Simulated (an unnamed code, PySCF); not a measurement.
# The cost of calculations on PH2F

PH2F has 4 atoms, and is taken here with a charge of +1 and with spin multiplicity 2. A run at the full CI/STO-3G level (16 basis functions) needed 0.32 s in the unnamed code, on 1 thread of an Arm Neoverse V2.

Neighbour distances: P–F 1.63 Å, P–H 1.41 Å. Single points, run with the unnamed code. Settings: STO-3G (16 functions); unrestricted. Each run used 1 thread of an Arm Neoverse V2.

| Method | Energy (hartree) | Correlation energy (hartree) | Wall time | Notes |
| --- | --- | --- | --- | --- |
| PBE | −436.49485 | – | 1.2 s |  |
| revPBE | −436.67413 | – | 1.2 s |  |
| r²SCAN | −436.71665 | – | 4.2 s |  |
| HF | −435.80547 | – | 0.12 s |  |
| B3LYP | −436.75303 | – | 1.2 s |  |
| PBE0 | −436.55136 | – | 1.1 s |  |
| ωB97M-V | −436.78686 | – | 15 s |  |
| B2PLYP | −436.49702 | – | 1.6 s | 6 frozen orbitals |
| MP2 | −435.86877 | −0.06331 | 0.14 s | 6 frozen orbitals |
| RPA@PBE | −435.96733 | −0.18440 | 1.8 s | 6 frozen orbitals |
| CCSD(T) | −435.90328 | −0.09781 | 0.22 s | 6 frozen orbitals |
| CCSDT | −435.90509 | −0.09963 | 0.42 s | 6 frozen orbitals |
| CCSDT(Q) | −435.90516 | −0.09969 | 0.60 s | 6 frozen orbitals |
| CCSDTQ | −435.90507 | −0.09960 | 21 s | 6 frozen orbitals |
| full CI | −435.90506 | – | 0.32 s | 6 frozen orbitals |

No ratio to PBE is drawn for the higher levels, because of different settings or searches for a lower state. CCSDTQ lies 1.79 millihartree below CCSD(T).

The geometry is the same as above. Single points, run with PySCF 2.14.0. Settings: STO-3G (16 functions); unrestricted. Hardware for each run: 1 thread of an Arm Neoverse V2.

| Method | Energy (hartree) | Correlation energy (hartree) | Notes |
| --- | --- | --- | --- |
| PBE | −436.49485 | – |  |
| r²SCAN | −436.71665 | – |  |
| PBE0 | −436.55136 | – |  |
| B2PLYP | −436.49702 | – | 6 frozen orbitals |
| MP2 | −435.86877 | −0.06331 | 6 frozen orbitals |
| CISD | −435.89691 | −0.09144 | 6 frozen orbitals |
| CCSD(T) | −435.90328 | −0.09781 | 6 frozen orbitals |
| CCSDT | −435.90509 | −0.09963 | 6 frozen orbitals |

CCSDT lies 1.81 millihartree below CCSD(T).

The full CI run was launched with `dft run run.yaml --threads 1 --pin off --max-ram 2610MiB --events-out events.jsonl --progress --plain --runs-dir runs`.

Each time is the wall time of a single run on a host shared with other jobs, which makes it rough. The times of the unnamed code are those of a development build of December 2026. Unless noted, its times include a search for a lower state from other starts. Results belong to these settings; their convergence is not shown here.
